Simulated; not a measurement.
# Timings for CuPF4: MP2 and PBE0

CuPF4 has 6 atoms, and is taken here with a charge of +1 and with spin multiplicity 2. A run at the PBE0/def2-TZVPD level (251 basis functions) needed 61 s, on 2 threads of an Arm Neoverse V2. Every run below took under five minutes.

Neighbour distances: Cu–P 2.10 Å, Cu–F 1.74 Å, P–F 1.58 Å. Single point, computed with an electronic-structure code. Settings: def2-TZVPD (251 functions); unrestricted. PBE0 took 61 s on 2 threads of an Arm Neoverse V2. Result: energy −2380.46989 hartree.

Another geometry was used too. Neighbour distances: Cu–P 2.08 Å, Cu–F 1.74 Å, P–F 1.58 Å. Single point with forces, run with an electronic-structure code. Settings: def2-SVP (91 functions); unrestricted. MP2 took 27 s on 1 thread of an Arm Neoverse V2. Result: energy −2377.70316 hartree, correlation energy −1.16757 hartree.

The PBE0/def2-TZVPD run was launched with `dft run input.yaml --threads 2 --pin off --max-ram 5220MiB --events-out events.jsonl --progress --plain --runs-dir runs`.

Each time is the wall time of a single run on a host shared with other jobs, which makes it rough. The times of the program are those of a development build of December 2026. Unless noted, its times include a search for a lower state from other starts. Results belong to these settings; their convergence is not shown here.
